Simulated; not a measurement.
# Timings for Cd48Se47: PBEsol and HSE06

The system is a supercell of composition Cd48Se47. A run at the HSE06 level (95 atoms, 1×1×1 shifted k mesh) took 3.0 min, on one NVIDIA GB200 GPU and 8 threads of an Arm Neoverse V2.

Cell: 95 atoms, edges of 12.907, 14.903 and 14.042 Å, angles of 90°, 28.43 Å³ per atom. Single point with forces, populations and analysis of states, computed with an electronic-structure code. Settings: plane waves to 420 eV with PAW; a 1×1×1 shifted k mesh; no spin polarisation; symmetry off. HSE06 took 3.0 min on one NVIDIA GB200 GPU and 8 threads of an Arm Neoverse V2. Result: gap 2.58 eV, largest force 0.095 eV/Å.

Starting cell: 95 atoms, edges of 12.907, 14.903 and 14.042 Å, angles of 90°, 28.43 Å³ per atom. Its atoms' positions may differ from those above. Relaxation of the atoms, run with an electronic-structure code. Further output: populations. Settings: plane waves to 420 eV with PAW; a 1×1×1 shifted k mesh; no spin polarisation; symmetry off. PBEsol took 28 s on one NVIDIA GB200 GPU and 8 threads of an Arm Neoverse V2. Result: gap 1.64 eV.

The HSE06 run was launched with `dft run in.yaml --threads 8 --pin off --max-ram 118750MiB --runs-dir r --events-out ev --progress --plain --backend cuda --devices 0, --max-vram 170GiB`.

Each time is the wall time of a single run on a shared host, where other jobs can slow it. Other jobs may have used the GPU too. The program was a development build of December 2026, and later builds may differ in speed. Gaps lie between the cell's highest filled and lowest empty level on the k mesh. Results belong to these settings; their convergence is not shown here.
